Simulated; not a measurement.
# What r²SCAN and CCSD(T) cost for SiSbH2

SiSbH2 (SMILES [SiH]=[SbH]) has 4 atoms, and is taken here as neutral and with spin multiplicity 2. A run at the CCSD(T)/def2-TZVPP level (120 basis functions) finished in 2.4 min, on 1 thread of an Intel Xeon at 2.5 GHz (Skylake/Cascade Lake).

Neighbour distances: Si–Sb 2.39 Å, Sb–H 1.72 Å, Si–H 1.51 Å. Single points, run with an electronic-structure code. Settings: unrestricted; core potential. Hardware for each run: 1 thread of an Intel Xeon at 2.5 GHz (Skylake/Cascade Lake).

| Method | Basis | Energy (hartree) | Correlation energy (hartree) | Dipole (D) | Wall time | Notes |
| --- | --- | --- | --- | --- | --- | --- |
| PBE0 | def2-TZVPD (117 functions) | −530.77003 | – | 0.39 | 24 s | also forces |
| CCSD(T) | def2-TZVPP (120 functions) | −529.77632 | −0.46563 | – | 2.4 min | 9 frozen orbitals |

No ratio is drawn from the two times, since the runs differ in settings. ⟨S²⟩ of the unrestricted determinant reaches 1.36, against 0.75 for a pure spin state. The T1 diagnostic reaches 0.055, so coupled cluster is less dependable here than usual.

Another geometry was used too. Neighbour distances: Si–Sb 2.56 Å, Sb–H 1.75 Å, Si–H 1.50 Å. Single point, computed with an electronic-structure code. Settings: def2-SVP (54 functions); unrestricted; no search from other starts; core potential. r²SCAN-D4 took 8.2 s on 1 thread of an Intel Xeon at 2.5 GHz (Skylake/Cascade Lake). Result: energy −530.83697 hartree.

⟨S²⟩ of the unrestricted determinant reaches 0.93, against 0.75 for a pure spin state. A busy host probably lengthened the run of r²SCAN-D4.

The CCSD(T)/def2-TZVPP run was launched with `dft run input.yaml --threads 1 --pin off --max-ram 2610MiB --events-out events.jsonl --progress --plain --runs-dir runs`.

Times are wall-clock times, each measured once on a host shared with other jobs, which makes it rough. The program was a development build of December 2026, and later builds may differ in speed. Unless noted, its times include a search for a lower state from other starts. The results hold for the settings shown, and need not be converged.
